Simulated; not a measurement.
# Timings for SiPH4: HF and r²SCAN

SiPH4 (SMILES [SiH][PH3]) has 6 atoms, and is taken here as neutral and with spin multiplicity 2. A run at the r²SCAN-D4/def2-SVP level (56 basis functions) took 0.68 s, on 2 threads of an Intel Xeon 6975P-C (Granite Rapids). Every run below took under ten seconds.

Neighbour distances: Si–P 2.25 Å, P–H 1.39 to 1.41 Å, Si–H 1.49 Å. Single points, run with an electronic-structure code. Settings: unrestricted. Each run used 2 threads of an Intel Xeon 6975P-C (Granite Rapids).

| Method | Basis | Energy (hartree) | Wall time | Notes |
| --- | --- | --- | --- | --- |
| r²SCAN-D4 | def2-SVP (56 functions) | −632.88874 | 0.68 s | no search from other starts |
| HF | STO-3G (22 functions) | −624.69169 | 0.08 s |  |

No ratio is drawn from the two times, since the runs differ in settings.

The r²SCAN-D4/def2-SVP run was launched with `dft run input.yaml --threads 2 --pin off --max-ram 4350MiB --events-out events.jsonl --progress --plain --runs-dir runs`.

Times are wall-clock times, each measured once on a host shared with other jobs, which makes it rough. The times of the program are those of a development build of December 2026. Unless noted, its times include a search for a lower state from other starts. Results belong to these settings; their convergence is not shown here.
